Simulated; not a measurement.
# The cost of calculations on C4H10AlCl

C4H10AlCl (SMILES CC[CH](C)[AlH][Cl]) has 16 atoms, and is taken here as neutral and with spin multiplicity 1. A run at the r²SCAN-D4/def2-SVP level (142 basis functions) finished in 2.0 s, on 2 threads of an Intel Xeon Platinum 8488C (Sapphire Rapids). Every run below took under ten seconds.

Neighbour distances include: Al–Cl 2.02 Å, Al–C 2.02 Å, C–C 1.52 to 1.54 Å, Al–H 1.54 Å. Single points, run with an electronic-structure code. Hardware for each run: 2 threads of an Intel Xeon Platinum 8488C (Sapphire Rapids).
- r²SCAN-D4 (def2-SVP, 142 functions; no search from other starts): 2.0 s; energy −860.64358 hartree
- HF (STO-3G, 48 functions): 0.30 s; energy −849.15841 hartree

No ratio is drawn from the two times, since the runs differ in settings.

The r²SCAN-D4/def2-SVP run was launched with `dft run input.yaml --threads 2 --pin off --max-ram 4350MiB --events-out events.jsonl --progress --plain --runs-dir runs`.

Each time is the wall time of a single run on a host shared with other jobs, which makes it rough. The program was a development build of December 2026, and later builds may differ in speed. Unless noted, its times include a search for a lower state from other starts. Results belong to these settings; their convergence is not shown here.
